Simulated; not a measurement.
# The cost of calculations on GaSi2NH6Cl2

GaSi2NH6Cl2 has 12 atoms, and is taken here as neutral and with spin multiplicity 1. A run at the CCSD(T)/def2-SVP level (148 basis functions) finished in 47 s, on 2 threads of an Arm Neoverse V1. Every run below took under a minute.

Neighbour distances include: Ga–Cl 2.16 to 2.67 Å, Ga–N 1.90 Å, Si–Cl 2.14 Å, Si–N 1.70 to 1.75 Å. Single points, run with an electronic-structure code. Each run used 2 threads of an Arm Neoverse V1.

| Method | Basis | Energy (hartree) | Correlation energy (hartree) | Wall time | Notes |
| --- | --- | --- | --- | --- | --- |
| MP2 | def2-TZVPP (331 functions) | −3479.37386 | −1.05806 | 22 s | 30 frozen orbitals |
| CCSD(T) | def2-SVP (148 functions) | −3478.39613 | −0.92001 | 47 s | 30 frozen orbitals |

No ratio is drawn from the two times, since the runs differ in settings.

The CCSD(T)/def2-SVP run was launched with `dft run input.yaml --threads 2 --pin off --max-ram 6090MiB --events-out events.jsonl --progress --plain --runs-dir runs`.

Times are wall-clock times, each measured once on a host shared with other jobs, which makes it rough. The program was a development build of December 2026, and later builds may differ in speed. Unless noted, its times include a search for a lower state from other starts. The results hold for the settings shown, and need not be converged.
